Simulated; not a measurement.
CH10BNSi2: results and run times by method

CH10BNSi2 (SMILES C[SiH]([SiH3])BN) has 15 atoms, and is taken here as neutral and with spin multiplicity 1. A run at the CCSD(T)/def2-TZVPP level (317 basis functions) finished in 16 min, on 4 threads of an Arm Neoverse V2.

Neighbour distances include: Si–Si 2.35 Å, Si–C 1.89 Å, B–Si 2.01 Å, B–N 1.39 Å. Single points, computed with an electronic-structure code. Each one ran with 4 threads of an Arm Neoverse V2.

Method     Basis                       Energy (hartree)  Correlation energy (hartree)  HOMO–LUMO gap (eV)  Dipole (D)  Wall time  Notes
PBE-D4     def2-TZVPP (317 functions)  −702.34573        –                             4.60                2.32        3.2 s      also forces
r²SCAN-D4  def2-TZVPP (317 functions)  −702.68723        –                             5.07                2.26        6.0 s      also forces
PBE0-D4    def2-TZVPP (317 functions)  −702.42629        –                             6.60                –           4.0 s
ωB97M-V    def2-TZVPP (317 functions)  −702.69208        –                             10.47               2.30        16 s       also forces
ωB97X-V    def2-TZVPP (317 functions)  −702.69058        –                             10.93               –           11 s
B2PLYP     def2-TZVPP (317 functions)  −702.45509        –                             –                   –           7.5 s      13 frozen orbitals
MP2        def2-QZVPP (611 functions)  −701.62133        −0.80057                      –                   –           33 s       13 frozen orbitals
CCSD(T)    def2-TZVPP (317 functions)  −701.65005        −0.85286                      –                   –           16 min     13 frozen orbitals

On like hardware and at like settings, r²SCAN-D4/def2-TZVPP took about 1.9 times as long as PBE-D4/def2-TZVPP, and ωB97M-V/def2-TZVPP about 4.9 times. No ratio to PBE-D4/def2-TZVPP is drawn for the other higher levels, since the runs differ in settings.

The CCSD(T)/def2-TZVPP run was launched with:
    dft run in.yaml --threads 4 --pin off --events-out ev --progress --plain --max-ram 10444MiB

Each time is the wall time of a single run on a shared host, where other jobs can slow it. The times of the program are those of a development build of December 2026. Unless noted, its times include a search for a lower state from other starts. Results belong to these settings; their convergence is not shown here.
